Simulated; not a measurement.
Timings for CsNbS2O9: PBE and r²SCAN

The system is a periodic cell of composition CsNbS2O9. A run at the r²SCAN level (52 atoms, 2×4×3 k mesh) needed 2.1 min, on 4 threads of an Arm Neoverse V2. Every run below took under ten minutes.

Starting cell: 52 atoms, space group Pnma, edges of 17.550, 5.170 and 8.820 Å, angles of 90°, 15.39 Å³ per atom. Relaxation of the atoms, run with an electronic-structure code. Further output: populations and field gradients. Settings: plane waves to 420 eV with PAW; a 2×4×3 k mesh; no spin polarisation. PBE took 5.1 min on 4 threads of an Arm Neoverse V2. Result: gap 3.04 eV.

Cell: 52 atoms, space group Pnma, edges of 17.550, 5.170 and 8.820 Å, angles of 90°, 15.39 Å³ per atom. Single point with forces, stress, populations and field gradients, run with an electronic-structure code. Settings: plane waves to 500 eV with PAW; a 2×4×3 k mesh; no spin polarisation. r²SCAN took 2.1 min on 4 threads of an Arm Neoverse V2. Result: gap 3.44 eV, pressure −1.2 GPa, largest force 0.852 eV/Å.

The forces show that the atoms are well away from equilibrium.

The r²SCAN run was launched with:
    dft run input.yaml --threads 4 --pin off --max-ram 8192MiB --backend cpu --events-out ev --progress --plain --runs-dir out

Times are wall-clock times, each measured once on a shared host, where other jobs can slow it. The program was a development build of December 2026, and later builds may differ in speed. Gaps are read on the k mesh, which can miss the band edges. The results hold for the settings shown, and need not be converged.
